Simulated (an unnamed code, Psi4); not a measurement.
# The cost of calculations on C3HO

C3HO (SMILES O=c1[c-]c1) has 5 atoms, and is taken here with a charge of −1 and with spin multiplicity 1. A run at the CCSD(T)/def2-SVPD level (91 basis functions) needed 9.6 s in the unnamed code, on 1 thread of an Intel Xeon at 2.5 GHz (Skylake/Cascade Lake).

Neighbour distances: C–O 1.24 Å, C–C 1.38 to 1.46 Å, C–H 1.11 Å. Single points, run with the unnamed code. Each one ran with 1 thread of an Intel Xeon at 2.5 GHz (Skylake/Cascade Lake).

| Method | Basis | Energy (hartree) | Correlation energy (hartree) | HOMO–LUMO gap (eV) | Wall time | Notes |
| --- | --- | --- | --- | --- | --- | --- |
| PBE0 | def2-TZVPD (160 functions) | −189.90830 | – | 4.39 | 8.1 s | also forces |
| MP2 | def2-TZVPPD (168 functions) | −189.70165 | −0.68885 | – | 8.1 s | 4 frozen orbitals |
| CCSD(T) | def2-SVPD (91 functions) | −189.42170 | −0.62020 | – | 9.6 s | 4 frozen orbitals |

No ratio to PBE0/def2-TZVPD is drawn for MP2/def2-TZVPPD or CCSD(T)/def2-SVPD, since the runs differ in settings.

Another geometry was used too. Neighbour distances: C–O 1.18 Å, C–C 1.34 to 1.45 Å, C–H 1.07 Å. Single points, run with Psi4 1.11. Settings: 6-311+G** (94 functions). Each run used 1 thread of an Intel Xeon 6975P-C (Granite Rapids).

| Method | Energy (hartree) | Correlation energy (hartree) | HOMO–LUMO gap (eV) | Notes |
| --- | --- | --- | --- | --- |
| SVWN5 | −188.51424 | – | 2.10 |  |
| HF | −188.97452 | – | 7.51 |  |
| MP2 | −189.56561 | −0.59109 | – | 4 frozen orbitals |
| CCSD | −189.57541 | −0.60089 | – | 4 frozen orbitals |

The highest filled level lies above zero in at least one run, where the extra charge is then held only by the finite basis. MP2 gives 98 % of the correlation energy of CCSD.

The CCSD(T)/def2-SVPD run was launched with `dft run input.yaml --threads 1 --pin off --max-ram 2610MiB --events-out events.jsonl --progress --plain --runs-dir runs`.

Times are wall-clock times, each measured once on a host shared with other jobs, which makes it rough. The times of the unnamed code are those of a development build of December 2026. Unless noted, its times include a search for a lower state from other starts. Results belong to these settings; their convergence is not shown here.
